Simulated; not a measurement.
# C3H8Al: results and run times by method

C3H8Al (SMILES C[CH2][Al][CH3]) has 12 atoms, and is taken here as neutral and with spin multiplicity 2. A run at the CCSD(T)/def2-TZVPP level (247 basis functions) needed 5.0 min, on 4 threads of an AMD EPYC 9R45 (Zen 5). Every run below took under ten minutes.

Neighbour distances: Al–C 1.97 to 1.98 Å, C–C 1.53 Å, C–H 1.09 to 1.10 Å. Single points, run with an electronic-structure code. Settings: unrestricted. Hardware for each run: 4 threads of an AMD EPYC 9R45 (Zen 5).

| Method | Basis | Energy (hartree) | Correlation energy (hartree) | Dipole (D) | Wall time | Notes |
| --- | --- | --- | --- | --- | --- | --- |
| LDA | def2-TZVPP (247 functions) | −359.36813 | – | – | 0.70 s |  |
| revPBE-D4 | def2-TZVPP (247 functions) | −361.51214 | – | – | 1.2 s |  |
| B97M-V | def2-TZVPP (247 functions) | −361.51732 | – | – | 3.6 s |  |
| r²SCAN-D4 | def2-TZVPP (247 functions) | −361.47364 | – | 0.46 | 2.1 s | also forces |
| CAM-B3LYP-D4 | def2-TZVPP (247 functions) | −361.51224 | – | – | 1.9 s |  |
| HSE06-D4 | def2-TZVPP (247 functions) | −361.30294 | – | – | 1.9 s |  |
| PBE0-D4 | def2-TZVPP (247 functions) | −361.31738 | – | – | 1.7 s |  |
| B2PLYP | def2-TZVPP (247 functions) | −361.33755 | – | – | 2.4 s | 8 frozen orbitals |
| MP2 | def2-QZVPP (481 functions) | −360.84561 | −0.63327 | – | 13 s | 8 frozen orbitals |
| RPA@PBE | def2-TZVPP (247 functions) | −361.20868 | −1.05039 | – | 2.7 s | 8 frozen orbitals |
| CCSD(T) | def2-TZVPP (247 functions) | −360.86719 | −0.66755 | – | 5.0 min | 8 frozen orbitals |

No ratio to LDA/def2-TZVPP is drawn for the higher levels, because of different settings or searches for a lower state.

The CCSD(T)/def2-TZVPP run was launched with `dft run in.yaml --threads 4 --pin off --events-out ev --progress --plain --max-ram 10444MiB`.

Times are wall-clock times, each measured once on a shared host, where other jobs can slow it. The program was a development build of December 2026, and later builds may differ in speed. Unless noted, its times include a search for a lower state from other starts. The results hold for the settings shown, and need not be converged.
